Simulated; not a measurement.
# C3H2FNO2: results and run times by method

C3H2FNO2 (SMILES O=c1o[nH]cc1F) has 9 atoms, and is taken here as neutral and with spin multiplicity 1. A run at the r²SCAN-D4/def2-SVP level (108 basis functions) needed 1.6 s, on 2 threads of an Intel Xeon. Every run below took under ten seconds.

Neighbour distances include: C–F 1.33 Å, N–O 1.39 Å, C–O 1.19 to 1.39 Å, C–N 1.36 Å. Single points, computed with an electronic-structure code. Each one ran with 2 threads of an Intel Xeon.
- r²SCAN-D4 (def2-SVP, 108 functions; no search from other starts): 1.6 s; energy −419.96502 hartree
- HF (STO-3G, 37 functions): 0.23 s; energy −412.75360 hartree

No ratio is drawn from the two times, since the runs differ in settings.

The r²SCAN-D4/def2-SVP run was launched with `dft run input.yaml --threads 2 --pin off --max-ram 4350MiB --events-out events.jsonl --progress --plain --runs-dir runs`.

Times are wall-clock times, each measured once on a host shared with other jobs, which makes it rough. The program was a development build of December 2026, and later builds may differ in speed. Unless noted, its times include a search for a lower state from other starts. Results belong to these settings; their convergence is not shown here.
